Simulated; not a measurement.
# Timings for C5H7FOSe: r²SCAN, CCSD(T) and more

C5H7FOSe (SMILES CC1C(=O)C[Se]C1F) has 15 atoms, and is taken here as neutral and with spin multiplicity 1. A run at the CCSD(T)/def2-SVP level (165 basis functions) needed 98 s, on 4 threads of an Arm Neoverse V1.

Neighbour distances include: C–Se 1.97 to 1.98 Å, C–F 1.38 Å, C–O 1.20 Å, C–C 1.52 to 1.53 Å. Single points, computed with an electronic-structure code. Each one ran with 4 threads of an Arm Neoverse V1.

| Method | Basis | Energy (hartree) | Correlation energy (hartree) | Wall time | Notes |
| --- | --- | --- | --- | --- | --- |
| MP2 | def2-TZVPP (363 functions) | −2769.27453 | −1.57604 | 17 s | 16 frozen orbitals |
| CCSD(T) | def2-SVP (165 functions) | −2768.33948 | −1.37040 | 98 s | 16 frozen orbitals |

No ratio is drawn from the two times, since the runs differ in settings.

Another geometry was used too. Neighbour distances include: C–Se 1.96 to 1.98 Å, C–F 1.36 Å, C–O 1.20 Å, C–C 1.51 to 1.52 Å. Single point, run with an electronic-structure code. Settings: def2-SVP (165 functions); no search from other starts. r²SCAN-D4 took 2.9 s on 4 threads of an Arm Neoverse V1. Result: energy −2770.59386 hartree.

The CCSD(T)/def2-SVP run was launched with `dft run input.yaml --threads 4 --pin off --max-ram 7830MiB --events-out events.jsonl --progress --plain --runs-dir runs`.

Times are wall-clock times, each measured once on a host shared with other jobs, which makes it rough. The program was a development build of December 2026, and later builds may differ in speed. Unless noted, its times include a search for a lower state from other starts. The results hold for the settings shown, and need not be converged.
